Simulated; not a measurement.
How long does PBE0 take for C2H10AlGeN?

C2H10AlGeN (SMILES [CH3][Al]([NH2])[CH2][GeH3]) has 15 atoms, and is taken here as neutral and with spin multiplicity 3, which need not be its ground state. A run at the PBE0/def2-SVPD level (202 basis functions) needed 77 s, on 2 threads of an Arm Neoverse V1. Every run below took under five minutes.

Neighbour distances include: Ge–C 1.97 Å, Al–N 1.78 Å, Al–C 1.96 Å, Ge–H 1.55 Å. Single point, computed with an electronic-structure code. Settings: def2-SVPD (202 functions); unrestricted. PBE0 took 77 s on 2 threads of an Arm Neoverse V1. Result: energy −2455.28916 hartree.

Another geometry was used too. Neighbour distances include: Ge–C 1.96 Å, Al–N 1.78 Å, Al–C 1.99 to 2.00 Å, Ge–H 1.50 to 1.51 Å. Single point, run with an electronic-structure code. Settings: def2-SVP (142 functions); unrestricted; no search from other starts. r²SCAN-D4 took 7.8 s on 2 threads of an Arm Neoverse V1. Result: energy −2455.71702 hartree.

The PBE0/def2-SVPD run was launched with:
    dft run input.yaml --threads 2 --pin off --max-ram 5220MiB --events-out events.jsonl --progress --plain --runs-dir runs

Times are wall-clock times, each measured once on a shared host, where other jobs can slow it. The program was a development build of December 2026, and later builds may differ in speed. Unless noted, its times include a search for a lower state from other starts. Results belong to these settings; their convergence is not shown here.
